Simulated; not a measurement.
# VS2 at 4 levels of theory: results, times and hardware

VS2 has 3 atoms, and is taken here with a charge of +1 and with spin multiplicity 1. A run at the CCSD(T)/def2-TZVPP level (148 basis functions) needed 66 s, on 4 threads of an Intel Xeon Platinum 8259CL (Cascade Lake), building on an earlier run. Every run below took under five minutes.

Neighbour distances: V–S 2.02 Å. Single points, computed with an electronic-structure code. Each run used 4 threads of an Intel Xeon Platinum 8259CL (Cascade Lake).

| Method | Basis | Energy (hartree) | Correlation energy (hartree) | HOMO–LUMO gap (eV) | Wall time | Notes |
| --- | --- | --- | --- | --- | --- | --- |
| PBE-D4 | def2-TZVP (119 functions) | −1739.60008 | – | 0.78 | 1.2 s | no search from other starts; started from an earlier run |
| r²SCAN-D4 | def2-TZVP (119 functions) | −1740.05326 | – | 1.08 | 2.8 s | no search from other starts; started from an earlier run |
| PBE0-D4 | def2-TZVP (119 functions) | −1739.61385 | – | 3.00 | 2.0 s |  |
| CCSD(T) | def2-TZVPP (148 functions) | −1738.54082 | −1.00168 | – | 66 s | 15 frozen orbitals; no search from other starts; started from an earlier run |

No ratio to PBE-D4/def2-TZVP is drawn for r²SCAN-D4/def2-TZVP, PBE0-D4/def2-TZVP or CCSD(T)/def2-TZVPP, because of different settings or a start from an earlier run. The T1 diagnostic reaches 0.097, so coupled cluster is less dependable here than usual.

The CCSD(T)/def2-TZVPP run was launched with `dft run in.yaml --threads 4 --pin off --events-out ev --progress --plain --max-ram 3916MiB`.

Each time is the wall time of a single run on a shared host, where other jobs can slow it. The program was a development build of December 2026, and later builds may differ in speed. Unless noted, its times include a search for a lower state from other starts. The results hold for the settings shown, and need not be converged.
